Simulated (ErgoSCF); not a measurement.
# What BHLYP and B3LYP cost for BeH2O2

BeH2O2 has 5 atoms, and is taken here with a charge of −1 and with spin multiplicity 2. A run at the B3LYP level (25 basis functions) took 2.5 s in ErgoSCF, on 1 thread of an Arm Neoverse V1. Every run below took under ten seconds.

Neighbour distances: Be–O 1.38 Å, O–H 0.94 Å. Single points, computed with ErgoSCF 3.8. Settings: unrestricted. Each run used 1 thread of an Arm Neoverse V1.

| Method | Basis | Energy (hartree) | Wall time |
| --- | --- | --- | --- |
| B3LYP | Ahlrichs VDZ (25 functions) | −166.14224 | 2.5 s |
| BHLYP | 6-31G (31 functions) | −166.26627 | 3.9 s |

No cost ratio is given, since the runs differ in settings.

The B3LYP run was launched with `ergo -m geom.xyz -e 'set_nthreads(1)' -e 'tmpdir = "."' -e 'scf.output_mulliken_pop = 1' -e 'spin_polarization = 1' -e 'scf.max_number_of_iterations = 100' -e 'charge = -1' -e 'basis = "Ahlrichs-VDZ"' -e 'scf.use_diagonalization = 1' -e 'run "B3LYP-G"'`.

Times are wall-clock times, each measured once on a shared host, where other jobs can slow it. The results hold for the settings shown, and need not be converged.
